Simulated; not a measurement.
# The cost of calculations on C2H2B

C2H2B has 5 atoms, and is taken here with a charge of +1 and with spin multiplicity 1. A run at the CCSD(T)/def2-TZVPP level (121 basis functions) needed 3.3 s, on 2 threads of an Arm Neoverse V2. Every run below took under ten seconds.

Neighbour distances: C–C 1.33 Å, B–C 1.43 Å, C–H 1.11 Å, B–H 1.17 Å. Single points, run with an electronic-structure code. Settings: def2-TZVPP (121 functions). Each one ran with 2 threads of an Arm Neoverse V2.

| Method | Energy (hartree) | Correlation energy (hartree) | HOMO–LUMO gap (eV) | Wall time | Notes |
| --- | --- | --- | --- | --- | --- |
| PBE-D4 | −101.63602 | – | – | 0.65 s |  |
| r²SCAN-D4 | −101.71369 | – | – | 1.3 s |  |
| B3LYP-D4 | −101.79730 | – | – | 0.85 s |  |
| PBE0-D4 | −101.64610 | – | 5.47 | 0.70 s |  |
| ωB97M-V | −101.74793 | – | – | 2.4 s |  |
| CCSD(T) | −101.54446 | −0.38035 | – | 3.3 s | 3 frozen orbitals |

With matching settings and hardware, ωB97M-V took about 1.8 times as long as r²SCAN-D4, and CCSD(T) about 2.5 times. No ratio to r²SCAN-D4 is drawn for B3LYP-D4 or PBE0-D4, because of a very short run.

The CCSD(T) run was launched with `dft run in.yaml --threads 2 --pin off --events-out ev --progress --plain --max-ram 4352MiB`.

Times are wall-clock times, each measured once on a shared host, where other jobs can slow it. The times of the program are those of a development build of December 2026. Unless noted, its times include a search for a lower state from other starts. Results belong to these settings; their convergence is not shown here.
